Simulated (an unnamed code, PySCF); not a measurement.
# The cost of calculations on C3H4N2

C3H4N2 (SMILES N#CCC=N) has 9 atoms, and is taken here as neutral and with spin multiplicity 1. A run at the CCSD(T)/def2-SVP level (90 basis functions) finished in 2.5 s in the unnamed code, on 4 threads of an Arm Neoverse V1.

Neighbour distances: C–N 1.16 to 1.26 Å, C–C 1.46 to 1.53 Å, N–H 1.03 Å, C–H 1.10 Å. Single points, run with the unnamed code. Each one ran with 4 threads of an Arm Neoverse V1.

| Method | Basis | Energy (hartree) | Correlation energy (hartree) | Wall time | Notes |
| --- | --- | --- | --- | --- | --- |
| MP2 | def2-TZVPP (211 functions) | −225.75163 | −0.86442 | 2.0 s | 5 frozen orbitals |
| CCSD(T) | def2-SVP (90 functions) | −225.39792 | −0.77118 | 2.5 s | 5 frozen orbitals |

No ratio is drawn from the two times, since the runs differ in settings.

Another geometry was used too. Neighbour distances: C–N 1.16 to 1.26 Å, C–C 1.46 to 1.51 Å, N–H 1.02 Å, C–H 1.10 to 1.11 Å. TDDFT calculation with polarisability, run with PySCF 2.14.0 (with in-house routines). Settings: def2-SVPD (132 functions); density fitting; continuum solvent, acetonitrile; ωB97X-D (6 singlets). Result: lowest singlet excitation 5.51 eV, HOMO–LUMO gap 11.31 eV.

Another geometry was used too. Neighbour distances: C–N 1.14 to 1.25 Å, C–C 1.44 to 1.52 Å, N–H 1.02 Å, C–H 1.09 Å. Single point, computed with the unnamed code. Settings: def2-SVP (90 functions); no search from other starts. r²SCAN-D4 took 0.99 s on 4 threads of an Arm Neoverse V1. Result: energy −225.87967 hartree.

The CCSD(T)/def2-SVP run was launched with `dft run input.yaml --threads 4 --pin off --max-ram 8700MiB --events-out events.jsonl --progress --plain --runs-dir runs`.

Each time is the wall time of a single run on a shared host, where other jobs can slow it. The unnamed code was a development build of December 2026, and later builds may differ in speed. Unless noted, its times include a search for a lower state from other starts. Results belong to these settings; their convergence is not shown here.
